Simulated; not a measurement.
# C2HNSe at 7 levels of theory: results, times and hardware

C2HNSe has 5 atoms, and is taken here with a charge of +1 and with spin multiplicity 2. A run at the MP2/def2-QZVPP level (290 basis functions) finished in 75 s, on 2 threads of an AMD EPYC 9B14. Every run below took under five minutes.

Neighbour distances: C–Se 1.71 Å, C–N 1.24 Å, C–C 1.28 Å, N–H 1.02 Å. Single points, run with an electronic-structure code. Settings: unrestricted. Each one ran with 2 threads of an AMD EPYC 9B14.

| Method | Basis | Energy (hartree) | Correlation energy (hartree) | Wall time | Notes |
| --- | --- | --- | --- | --- | --- |
| PBE-D4 | def2-TZVPP (155 functions) | −2532.26682 | – | 4.0 s |  |
| r²SCAN-D4 | def2-TZVPP (155 functions) | −2532.68564 | – | 10 s |  |
| B3LYP-D4 | def2-TZVPP (155 functions) | −2532.80813 | – | 5.5 s |  |
| PBE0-D4 | def2-TZVPP (155 functions) | −2532.32432 | – | 8.5 s |  |
| ωB97M-V | def2-TZVPP (155 functions) | −2532.58082 | – | 26 s |  |
| B2PLYP | def2-TZVPP (155 functions) | −2532.27851 | – | 17 s | 12 frozen orbitals |
| MP2 | def2-QZVPP (290 functions) | −2531.34140 | −0.99681 | 75 s | 12 frozen orbitals |

No ratio to PBE-D4/def2-TZVPP is drawn for the higher levels, because of different settings or searches for a lower state. ⟨S²⟩ of the unrestricted determinant reaches 1.66, against 0.75 for a pure spin state.

The MP2/def2-QZVPP run was launched with `dft run in.yaml --threads 2 --pin off --events-out ev --progress --plain --max-ram 4352MiB`.

Times are wall-clock times, each measured once on a host shared with other jobs, which makes it rough. The times of the program are those of a development build of December 2026. Unless noted, its times include a search for a lower state from other starts. The results hold for the settings shown, and need not be converged.
